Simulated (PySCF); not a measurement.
How long does PBE0 take for C4H6P2Si?

C4H6P2Si (SMILES [SiH3]c1cpccp1) has 13 atoms, and is taken here as neutral and with spin multiplicity 1. An NMR calculation at the PBE0/pcSseg-1 level (170 basis functions) finished in 31 s in PySCF, on 1 thread of an Intel Xeon Platinum 8488C (Sapphire Rapids). Every run below took under a minute.

Neighbour distances include: C–P 1.74 to 1.75 Å, Si–C 1.90 Å, C–C 1.37 to 1.38 Å, Si–H 1.46 to 1.47 Å. NMR calculations, run with PySCF 2.14.0 (with in-house routines). Settings: density fitting.

Method  Basis                     Mean C shielding (ppm)  Mean H shielding (ppm)  HOMO–LUMO gap (eV)  Wall time  Hardware                                               Notes
B97-D   pcSseg-1 (170 functions)  20.7                    24.69                   3.15                48 s       1 thread, Intel Xeon Platinum 8488C (Sapphire Rapids)  also field gradients and a triplet excitation
HSE06   3-21G (87 functions)      63.3                    25.51                   4.09                12 s       1 thread, Arm Neoverse V2
PBE0    pcSseg-1 (170 functions)  16.6                    24.36                   4.68                31 s       1 thread, Intel Xeon Platinum 8488C (Sapphire Rapids)  also field gradients and a triplet excitation

On like hardware and at like settings, PBE0/pcSseg-1 took about 0.65 times as long as B97-D/pcSseg-1. A ratio under one can come from fewer iterations or a quieter host. No ratio to B97-D/pcSseg-1 is drawn for HSE06/3-21G, since the runs differ in hardware and settings.

Each time is the wall time of a single run on a shared host, where other jobs can slow it. Results belong to these settings; their convergence is not shown here.
